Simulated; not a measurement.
# The cost of calculations on C2H2Al2B

C2H2Al2B (SMILES [C-]#[C][Al]1[BH][AlH]1) has 7 atoms, and is taken here with a charge of −1 and with spin multiplicity 1. A run at the r²SCAN-D4/def2-SVPD level (124 basis functions) took 2.6 s, on 2 threads of an Arm Neoverse V1. Every run below took under ten seconds.

Neighbour distances include: Al–Al 2.69 Å, Al–C 1.90 Å, Al–B 2.00 to 2.08 Å, C–C 1.26 Å. Single points, run with an electronic-structure code. Hardware for each run: 2 threads of an Arm Neoverse V1.
- r²SCAN-D4 (def2-SVPD, 124 functions; no search from other starts): 2.6 s; energy −586.64000 hartree
- HF (STO-3G, 35 functions): 0.12 s; energy −577.86098 hartree

No cost ratio is given, since the runs differ in settings.

The r²SCAN-D4/def2-SVPD run was launched with `dft run input.yaml --threads 2 --pin off --max-ram 4350MiB --events-out events.jsonl --progress --plain --runs-dir runs`.

Times are wall-clock times, each measured once on a shared host, where other jobs can slow it. The program was a development build of December 2026, and later builds may differ in speed. Unless noted, its times include a search for a lower state from other starts. Results belong to these settings; their convergence is not shown here.
